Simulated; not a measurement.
# BSiAsH4 at 2 levels of theory: results, times and hardware

BSiAsH4 (SMILES [BH3-][Si+]=[AsH]) has 7 atoms, and is taken here as neutral and with spin multiplicity 1. A run at the r²SCAN-D4/def2-SVP level (84 basis functions) needed 4.5 s, on 1 thread of an AMD EPYC (Zen 3). Every run below took under ten seconds.

Neighbour distances: Si–As 2.20 Å, B–Si 1.96 Å, As–H 1.51 Å, B–H 1.20 Å. Single points, run with an electronic-structure code. Each run used 1 thread of an AMD EPYC (Zen 3).

| Method | Basis | Energy (hartree) | HOMO–LUMO gap (eV) | Wall time | Notes |
| --- | --- | --- | --- | --- | --- |
| r²SCAN-D4 | def2-SVP (84 functions) | −2552.11278 | 2.35 | 4.5 s | no search from other starts |
| HF | STO-3G (36 functions) | −2521.48073 | – | 0.84 s |  |

No ratio is drawn from the two times, since the runs differ in settings.

The r²SCAN-D4/def2-SVP run was launched with `dft run input.yaml --threads 1 --pin off --max-ram 2610MiB --events-out events.jsonl --progress --plain --runs-dir runs`.

Each time is the wall time of a single run on a host shared with other jobs, which makes it rough. The times of the program are those of a development build of December 2026. Unless noted, its times include a search for a lower state from other starts. Results belong to these settings; their convergence is not shown here.
